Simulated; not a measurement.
B32P33 at 2 levels of theory: results, times and hardware

The system is a supercell of composition B32P33 with a charge of −3 per cell. A run at the HSE06 level (65 atoms, 1×1×1 shifted k mesh) finished in 94 s, on 7 threads of an Arm Neoverse V2.

Starting cell: 65 atoms, edges of 9.040 Å, angles of 90°, 11.37 Å³ per atom. Relaxation of the atoms, run with an electronic-structure code. Further output: populations. Settings: plane waves to 420 eV with PAW; a 1×1×1 shifted k mesh; no spin polarisation; symmetry off. PBEsol took 60 s on 7 threads of an Arm Neoverse V2. Result: gap 0.30 eV.

Cell: 65 atoms, edges of 9.040 Å, angles of 90°, 11.37 Å³ per atom. Its atoms' positions may differ from those above. Single point with forces, populations and analysis of states, run with an electronic-structure code. Settings: plane waves to 420 eV with PAW; a 1×1×1 shifted k mesh; no spin polarisation; symmetry off. HSE06 took 94 s on 7 threads of an Arm Neoverse V2. Result: largest force 0.428 eV/Å.

At one k point in this cell, the results of HSE06 may be off.

The HSE06 run was launched with:
    dft run in.yaml --threads 7 --pin off --max-ram 13300MiB --runs-dir r --events-out ev --progress --plain

Times are wall-clock times, each measured once on a host shared with other jobs, which makes it rough. The times of the program are those of a development build of December 2026. Gaps lie between the cell's highest filled and lowest empty level on the k mesh. Results belong to these settings; their convergence is not shown here.
